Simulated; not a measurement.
LiSi2H5O at 6 levels of theory: results, times and hardware

LiSi2H5O has 9 atoms, and is taken here as neutral and with spin multiplicity 1. A run at the CCSD(T)/def2-TZVPP level (204 basis functions) took 63 s, on 2 threads of an Arm Neoverse V1. Every run below took under five minutes.

Neighbour distances include: Si–Si 2.37 Å, Si–O 1.72 to 1.77 Å, Li–Si 2.52 Å, Li–O 1.75 Å. Single points, run with an electronic-structure code. Settings: def2-TZVPP (204 functions). Each one ran with 2 threads of an Arm Neoverse V1.

Method     Energy (hartree)  Correlation energy (hartree)  HOMO–LUMO gap (eV)  Wall time  Notes
PBE-D4     −664.42459        –                             –                   3.0 s
r²SCAN-D4  −664.73607        –                             –                   6.0 s
B3LYP-D4   −664.89587        –                             –                   3.6 s
PBE0-D4    −664.48588        –                             3.95                3.9 s
ωB97M-V    −664.74509        –                             –                   13 s
CCSD(T)    −663.78770        −0.61359                      –                   63 s       11 frozen orbitals

With matching settings and hardware, r²SCAN-D4 took about 2.0 times as long as PBE-D4, ωB97M-V about 4.1 times and CCSD(T) about 21 times.

The CCSD(T) run was launched with:
    dft run in.yaml --threads 2 --pin off --events-out ev --progress --plain --max-ram 4352MiB

Times are wall-clock times, each measured once on a shared host, where other jobs can slow it. The program was a development build of December 2026, and later builds may differ in speed. Unless noted, its times include a search for a lower state from other starts. The results hold for the settings shown, and need not be converged.
